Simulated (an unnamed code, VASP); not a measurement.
# The cost of calculations on TiSn23O48

The system is a periodic cell of composition TiSn23O48. A run at the HSE06 level (72 atoms, 1×1×1 k mesh) took 5.3 min in the unnamed code, on 7 threads of an Arm Neoverse V2.

Cell: 72 atoms, space group Cmmm, edges of 9.540, 9.539 and 9.579 Å, angles of 90°, 12.11 Å³ per atom. Single point with forces, populations and analysis of states, computed with the unnamed code. Settings: plane waves to 420 eV with PAW; a 1×1×1 k mesh; no spin polarisation. HSE06 took 5.3 min on 7 threads of an Arm Neoverse V2. Result: gap 2.95 eV, largest force 0.228 eV/Å.

The cell is the same as above. Single point with forces and stress, computed with VASP 6.6.1. Settings: plane waves to 520 eV with PAW (O, Sn_d, Ti_sv); a 1×1×1 shifted k mesh; no spin polarisation; PBEsol. Result: gap 2.81 eV, pressure 0.6 GPa, largest force 0.027 eV/Å.

Times are wall-clock times, each measured once on a shared host, where other jobs can slow it. The times of the unnamed code are those of a development build of December 2026. Gaps are read on the k mesh, which can miss the band edges. Results belong to these settings; their convergence is not shown here.
